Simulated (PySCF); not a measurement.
# How long does PBE0 take for C6H5ClO?

C6H5ClO (SMILES C=C1C=C(O)C(Cl)=C1) has 13 atoms, and is taken here as neutral and with spin multiplicity 1. A run at the PBE0/def2-SVP level (141 basis functions) needed 6.4 s in PySCF, on 1 thread of an Arm Neoverse V2. Every run below took under a minute.

Neighbour distances include: C–Cl 1.72 Å, C–O 1.34 Å, C–C 1.34 to 1.47 Å, O–H 0.97 Å. Single point, run with PySCF 2.14.0 (with in-house routines). Settings: def2-SVP (141 functions); density fitting; continuum solvent, benzene. PBE0 took 6.4 s on 1 thread of an Arm Neoverse V2. Result: energy −766.15074 hartree, HOMO–LUMO gap 4.32 eV, dipole 1.17 D.

The geometry is the same as above. NMR calculation with field gradients, run with PySCF 2.14.0 (with in-house routines). Settings: pcSseg-1 (168 functions); density fitting; continuum solvent, benzene. KT3 took 15 s on 1 thread of an Arm Neoverse V2. Result: mean C shielding 61.3 ppm, mean H shielding 26.12 ppm, HOMO–LUMO gap 2.50 eV.

Times are wall-clock times, each measured once on a shared host, where other jobs can slow it. The results hold for the settings shown, and need not be converged.
